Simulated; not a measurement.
# C3H9S3Tm at 2 levels of theory: results, times and hardware

C3H9S3Tm has 16 atoms, and is taken here with a charge of −1 and with spin multiplicity 2. A run at the PBE0-D4/def2-TZVP level (354 basis functions) finished in 6.9 min, on 4 threads of an Arm Neoverse V1, building on an earlier run. Every run below took under ten minutes.

Neighbour distances include: Tm–S 2.55 to 2.57 Å, Tm–C 2.87 to 3.03 Å, C–S 1.84 Å, Tm–H 2.40 to 2.60 Å. Single points, computed with an electronic-structure code. Settings: def2-TZVP (354 functions); unrestricted; no search from other starts; core potential; started from an earlier run. Hardware for each run: 4 threads of an Arm Neoverse V1.
- PBE-D4: 64 s; energy −2399.86354 hartree
- PBE0-D4: 6.9 min; energy −2399.64535 hartree

No cost ratio is given, because of a start from an earlier run. The highest filled level lies above zero in at least one run, where the extra charge is then held only by the finite basis.

The PBE0-D4 run was launched with `dft run in.yaml --threads 4 --pin off --events-out ev --progress --plain --max-ram 9574MiB`.

Each time is the wall time of a single run on a shared host, where other jobs can slow it. The times of the program are those of a development build of December 2026. Results belong to these settings; their convergence is not shown here.
